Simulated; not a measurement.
# Timings for CuAl4: PBE, CCSD(T) and more

CuAl4 has 5 atoms, and is taken here with a charge of +1 and with spin multiplicity 1. A run at the CCSD(T)/def2-TZVPP level (232 basis functions) needed 80 s, on 4 threads of an Arm Neoverse V1, building on an earlier run. Every run below took under five minutes.

Neighbour distances: Cu–Al 2.43 to 2.84 Å, Al–Al 2.54 to 2.96 Å. Single points, run with an electronic-structure code. Settings: no search from other starts; started from an earlier run. Hardware for each run: 4 threads of an Arm Neoverse V1.

| Method | Basis | Energy (hartree) | Correlation energy (hartree) | HOMO–LUMO gap (eV) | Wall time | Notes |
| --- | --- | --- | --- | --- | --- | --- |
| PBE-D4 | def2-TZVP (193 functions) | −2609.27376 | – | 0.15 | 3.2 s | also forces |
| r²SCAN-D4 | def2-TZVP (193 functions) | −2609.90060 | – | 0.25 | 7.0 s |  |
| HSE06-D4 | def2-TZVP (193 functions) | −2609.30384 | – | 0.75 | 4.5 s |  |
| PBE0-D4 | def2-TZVP (193 functions) | −2609.32821 | – | 1.47 | 6.0 s |  |
| ωB97M-V | def2-TZVP (193 functions) | −2609.85752 | – | 4.71 | 42 s |  |
| CCSD(T) | def2-TZVPP (232 functions) | −2607.13617 | −0.81713 | – | 80 s | 29 frozen orbitals |

No ratio to PBE-D4/def2-TZVP is drawn for the higher levels, since the runs differ in settings.

The CCSD(T)/def2-TZVPP run was launched with `dft run in.yaml --threads 4 --pin off --events-out ev --progress --plain --max-ram 4787MiB`.

Each time is the wall time of a single run on a shared host, where other jobs can slow it. The program was a development build of December 2026, and later builds may differ in speed. Results belong to these settings; their convergence is not shown here.
